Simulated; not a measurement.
# What PBE and CCSD(T) cost for GeH3SO

GeH3SO (SMILES [OH][GeH2][S-]) has 6 atoms, and is taken here with a charge of −1 and with spin multiplicity 1. A run at the CCSD(T)/def2-TZVPPD level (196 basis functions) took 97 s, on 2 threads of an Arm Neoverse V1. Every run below took under five minutes.

Neighbour distances: Ge–S 2.12 Å, Ge–O 1.83 Å, Ge–H 1.57 Å, O–H 0.96 Å. Single points, computed with an electronic-structure code. Settings: def2-TZVPPD (196 functions). Each run used 2 threads of an Arm Neoverse V1.
- PBE-D4: 2.4 s; energy −2551.82067 hartree
- r²SCAN-D4: 5.5 s; energy −2552.31310 hartree
- B3LYP-D4: 4.6 s; energy −2552.46007 hartree
- PBE0-D4: 3.9 s; energy −2551.90521 hartree, HOMO–LUMO gap 5.03 eV
- ωB97M-V: 12 s; energy −2552.21936 hartree
- CCSD(T) (15 frozen orbitals): 97 s; energy −2550.39241 hartree, correlation energy −0.74367 hartree

At the same numerical settings on the same kind of machine, r²SCAN-D4 took about 2.3 times as long as PBE-D4, ωB97M-V about 5.1 times and CCSD(T) about 41 times.

The CCSD(T) run was launched with `dft run in.yaml --threads 2 --pin off --events-out ev --progress --plain --max-ram 4352MiB`.

Times are wall-clock times, each measured once on a shared host, where other jobs can slow it. The program was a development build of December 2026, and later builds may differ in speed. Unless noted, its times include a search for a lower state from other starts. Results belong to these settings; their convergence is not shown here.
